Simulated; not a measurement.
# What PBE and PBE0 cost for ReHO3

ReHO3 has 5 atoms, and is taken here with a charge of +1 and with spin multiplicity 2. A run at the PBE0-D4/def2-TZVP level (139 basis functions) finished in 4.2 s, on 4 threads of an Arm Neoverse V2, building on an earlier run. Every run below took under ten seconds.

Neighbour distances: Re–O 1.72 Å, Re–H 1.68 Å. Single points, computed with an electronic-structure code. Settings: def2-TZVP (139 functions); unrestricted; no search from other starts; core potential; started from an earlier run. Hardware for each run: 4 threads of an Arm Neoverse V2.

| Method | Energy (hartree) | Wall time |
| --- | --- | --- |
| PBE-D4 | −304.18896 | 1.6 s |
| r²SCAN-D4 | −304.27982 | 9.0 s |
| PBE0-D4 | −304.06204 | 4.2 s |

No ratio to PBE-D4 is drawn for r²SCAN-D4 or PBE0-D4, because of a start from an earlier run.

The PBE0-D4 run was launched with `dft run in.yaml --threads 4 --pin off --events-out ev --progress --plain --max-ram 3916MiB`.

Times are wall-clock times, each measured once on a host shared with other jobs, which makes it rough. The times of the program are those of a development build of December 2026. The results hold for the settings shown, and need not be converged.
